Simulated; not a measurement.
C3H5NSeSi: results and run times by method

C3H5NSeSi (SMILES [SiH3]c1cn[se]c1) has 11 atoms, and is taken here as neutral and with spin multiplicity 1. A run at the CCSD(T)/def2-SVP level (131 basis functions) finished in 19 s, on 4 threads of an Arm Neoverse V1. Every run below took under a minute.

Neighbour distances include: N–Se 1.83 Å, C–Se 1.86 Å, Si–C 1.88 Å, C–N 1.31 Å. Single points, computed with an electronic-structure code. Each one ran with 4 threads of an Arm Neoverse V1.

Method   Basis                       Energy (hartree)  Correlation energy (hartree)  Wall time  Notes
MP2      def2-TZVPP (284 functions)  −2860.85168       −1.07541                      7.5 s      18 frozen orbitals
CCSD(T)  def2-SVP (131 functions)    −2860.14334       −0.96535                      19 s       18 frozen orbitals

No ratio is drawn from the two times, since the runs differ in settings.

Another geometry was used too. Neighbour distances include: N–Se 1.78 Å, C–Se 1.85 Å, Si–C 1.88 Å, C–N 1.30 Å. Single point, run with an electronic-structure code. Settings: def2-SVP (131 functions); no search from other starts. r²SCAN-D4 took 1.9 s on 4 threads of an Arm Neoverse V1. Result: energy −2862.45360 hartree.

The CCSD(T)/def2-SVP run was launched with:
    dft run input.yaml --threads 4 --pin off --max-ram 7830MiB --events-out events.jsonl --progress --plain --runs-dir runs

Each time is the wall time of a single run on a shared host, where other jobs can slow it. The times of the program are those of a development build of December 2026. Unless noted, its times include a search for a lower state from other starts. Results belong to these settings; their convergence is not shown here.
